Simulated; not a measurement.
# How long does r²SCAN take for CH4AlFN?

CH4AlFN (SMILES [F][Al]1[CH2][NH2+]1) has 8 atoms, and is taken here with a charge of +1 and with spin multiplicity 1. A run at the r²SCAN-D4/def2-SVP level (80 basis functions) took 1.6 s, on 2 threads of an Arm Neoverse V1.

Neighbour distances include: Al–F 1.62 Å, Al–N 1.99 Å, Al–C 1.94 Å, C–N 1.56 Å. Single points, run with an electronic-structure code. Hardware for each run: 2 threads of an Arm Neoverse V1.

| Method | Basis | Energy (hartree) | Wall time | Notes |
| --- | --- | --- | --- | --- |
| r²SCAN-D4 | def2-SVP (80 functions) | −436.97220 | 1.6 s | no search from other starts |
| HF | STO-3G (28 functions) | −430.41296 | 0.12 s |  |

No ratio is drawn from the two times, since the runs differ in settings.

The r²SCAN-D4/def2-SVP run was launched with `dft run input.yaml --threads 2 --pin off --max-ram 4350MiB --events-out events.jsonl --progress --plain --runs-dir runs`.

Each time is the wall time of a single run on a host shared with other jobs, which makes it rough. The times of the program are those of a development build of December 2026. Unless noted, its times include a search for a lower state from other starts. The results hold for the settings shown, and need not be converged.
